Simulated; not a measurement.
C8H15N2: results and run times by method

C8H15N2 (SMILES CCCCn1cc[n+](C)c1) has 25 atoms, and is taken here with a charge of +1 and with spin multiplicity 3, which need not be its ground state. A run at the PBE0-D4/def2-TZVP level (400 basis functions) took 87 s, on 4 threads of an Arm Neoverse N1.

Neighbour distances: C–N 1.33 to 1.47 Å, C–C 1.36 to 1.52 Å, C–H 1.09 to 1.11 Å. Single points, run with an electronic-structure code. Settings: def2-TZVP (400 functions); unrestricted; no search from other starts. Hardware for each run: 4 threads of an Arm Neoverse N1.

Method   Energy (hartree)  Wall time  Notes
PBE-D4   −422.61465        26 s       started from an earlier run
PBE0-D4  −422.66597        87 s

No ratio is drawn from the two times, since the runs differ in settings.

The PBE0-D4 run was launched with:
    dft run in.yaml --threads 4 --pin off --events-out ev --progress --plain --max-ram 6963MiB

Times are wall-clock times, each measured once on a shared host, where other jobs can slow it. The times of the program are those of a development build of December 2026. The results hold for the settings shown, and need not be converged.
